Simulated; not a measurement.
The cost of calculations on PbH4

PbH4 has 5 atoms, and is taken here as neutral and with spin multiplicity 3, which need not be its ground state. A run at the PBE0-D4/def2-TZVP level (74 basis functions) took 7.0 s, on 4 threads of an Intel Xeon at 2.5 GHz.

Neighbour distances: Pb–H 1.75 Å. Single points, run with an electronic-structure code. Settings: def2-TZVP (74 functions); unrestricted; no search from other starts; core potential. Hardware for each run: 4 threads of an Intel Xeon at 2.5 GHz.

Method     Energy (hartree)  Wall time  Notes
PBE-D4     −194.99808        6.0 s      started from an earlier run
r²SCAN-D4  −195.06079        9.1 s      started from an earlier run
PBE0-D4    −194.96513        7.0 s

No ratio to PBE-D4 is drawn for r²SCAN-D4 or PBE0-D4, because of different settings or a start from an earlier run.

The PBE0-D4 run was launched with:
    dft run in.yaml --threads 4 --pin off --events-out ev --progress --plain --max-ram 3916MiB

Each time is the wall time of a single run on a shared host, where other jobs can slow it. The program was a development build of December 2026, and later builds may differ in speed. Results belong to these settings; their convergence is not shown here.
